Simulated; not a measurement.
# Timings for CH2F2OSi: r²SCAN, RPA@HF and more

CH2F2OSi has 7 atoms, and is taken here with a charge of +1 and with spin multiplicity 2. A run at the RPA@HF/ANO-RCC-VTZP level (182 basis functions) took 15 s, on 2 threads of an Arm Neoverse V2. Every run below took under a minute.

Neighbour distances include: Si–F 1.57 Å, Si–O 1.61 Å, Si–C 1.77 Å, C–O 1.54 Å. Single points, computed with an electronic-structure code. Settings: unrestricted. Each one ran with 2 threads of an Arm Neoverse V2.

| Method | Basis | Energy (hartree) | Correlation energy (hartree) | Wall time | Notes |
| --- | --- | --- | --- | --- | --- |
| B3LYP-D3(BJ) | def2-TZVPD (218 functions) | −603.60197 | – | 19 s | also forces |
| RPA@HF | ANO-RCC-VTZP (182 functions) | −603.57475 | −1.11985 | 15 s | 9 frozen orbitals |

No ratio is drawn from the two times, since the runs differ in settings.

Another geometry was used too. Neighbour distances include: Si–F 1.55 Å, Si–O 1.59 Å, Si–C 2.13 Å, C–O 1.40 Å. Single point, run with an electronic-structure code. Settings: def2-SVP (84 functions); unrestricted; no search from other starts. r²SCAN-D4 took 1.2 s on 2 threads of an Intel Xeon 6975P-C (Granite Rapids). Result: energy −602.93576 hartree.

The RPA@HF/ANO-RCC-VTZP run was launched with `dft run in.yaml --threads 2 --pin off --events-out ev --progress --plain --max-ram 4352MiB`.

Times are wall-clock times, each measured once on a host shared with other jobs, which makes it rough. The program was a development build of December 2026, and later builds may differ in speed. Unless noted, its times include a search for a lower state from other starts. The results hold for the settings shown, and need not be converged.
